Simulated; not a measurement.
# Timings for C4H2ClFN2: r²SCAN, CCSD(T) and more

C4H2ClFN2 (SMILES Fc1ncc(Cl)cn1) has 10 atoms, and is taken here as neutral and with spin multiplicity 1. A run at the CCSD(T)/def2-SVP level (126 basis functions) finished in 39 s, on 2 threads of an Arm Neoverse V1.

Neighbour distances include: C–Cl 1.72 Å, C–F 1.31 Å, C–N 1.32 to 1.33 Å, C–C 1.40 Å. Single points, run with an electronic-structure code. Hardware for each run: 2 threads of an Arm Neoverse V1.

| Method | Basis | Energy (hartree) | Correlation energy (hartree) | Wall time | Notes |
| --- | --- | --- | --- | --- | --- |
| MP2 | def2-TZVPP (287 functions) | −822.04972 | −1.43100 | 16 s | 12 frozen orbitals |
| CCSD(T) | def2-SVP (126 functions) | −821.24619 | −1.20948 | 39 s | 12 frozen orbitals |

No cost ratio is given, since the runs differ in settings.

Another geometry was used too. Neighbour distances include: C–Cl 1.72 Å, C–F 1.32 Å, C–N 1.32 Å, C–C 1.39 Å. Single point, run with an electronic-structure code. Settings: def2-SVP (126 functions); no search from other starts. r²SCAN-D4 took 3.9 s on 2 threads of an Arm Neoverse V1. Result: energy −822.53882 hartree, HOMO–LUMO gap 4.05 eV.

The CCSD(T)/def2-SVP run was launched with `dft run input.yaml --threads 2 --pin off --max-ram 5220MiB --events-out events.jsonl --progress --plain --runs-dir runs`.

Each time is the wall time of a single run on a shared host, where other jobs can slow it. The times of the program are those of a development build of December 2026. Unless noted, its times include a search for a lower state from other starts. The results hold for the settings shown, and need not be converged.
